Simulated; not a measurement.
The cost of calculations on TaSiN4H11O

TaSiN4H11O has 18 atoms, and is taken here as neutral and with spin multiplicity 1. A run at the CCSD(T)/def2-TZVP level (287 basis functions) took 5.5 min, on 8 threads of an Intel Xeon Platinum 8488C (Sapphire Rapids). Every run below took under ten minutes.

Neighbour distances include: Ta–O 1.97 Å, Ta–N 1.98 to 2.01 Å, Si–O 1.64 Å, Si–H 1.50 Å. Single points, computed with an electronic-structure code. Settings: core potential. Each one ran with 8 threads of an Intel Xeon Platinum 8488C (Sapphire Rapids).

Method     Basis                      Energy (hartree)  Dipole (D)  Wall time  Notes
LDA        def2-TZVPP                 −644.10568        2.23        3.5 s      also forces
PBE-D4     def2-TZVPP                 −647.29504        2.28        4.1 s      also forces
B97M-V     def2-TZVPP                 −647.62671        2.43        11 s       also forces
r²SCAN-D4  def2-TZVPP                 −647.60723        2.29        7.0 s      also forces
B3LYP-D4   def2-TZVPP                 −647.82966        2.22        8.8 s      also forces
PBE0-D4    def2-TZVPP                 −647.28520        2.24        8.9 s      also forces
ωB97M-V    def2-TZVPP                 −647.52370        2.23        16 s       also forces
PBE-QIDH   def2-TZVPP                 −647.05218        –           11 s
MP2        def2-TZVPP                 −646.39398        –           8.2 s
CCSD(T)    def2-TZVP (287 functions)  −646.40740        –           5.5 min

At the same numerical settings on the same kind of machine, r²SCAN-D4/def2-TZVPP took about 1.7 times as long as PBE-D4/def2-TZVPP, and ωB97M-V/def2-TZVPP about 3.9 times. No ratio to PBE-D4/def2-TZVPP is drawn for PBE-QIDH/def2-TZVPP, MP2/def2-TZVPP or CCSD(T)/def2-TZVP, since the runs differ in settings.

The CCSD(T)/def2-TZVP run was launched with:
    dft run input.yaml --threads 8 --pin off --max-ram 18432MiB --backend cpu --events-out ev --progress --plain --runs-dir out

Each time is the wall time of a single run on a host shared with other jobs, which makes it rough. The times of the program are those of a development build of December 2026. Unless noted, its times include a search for a lower state from other starts. Results belong to these settings; their convergence is not shown here.
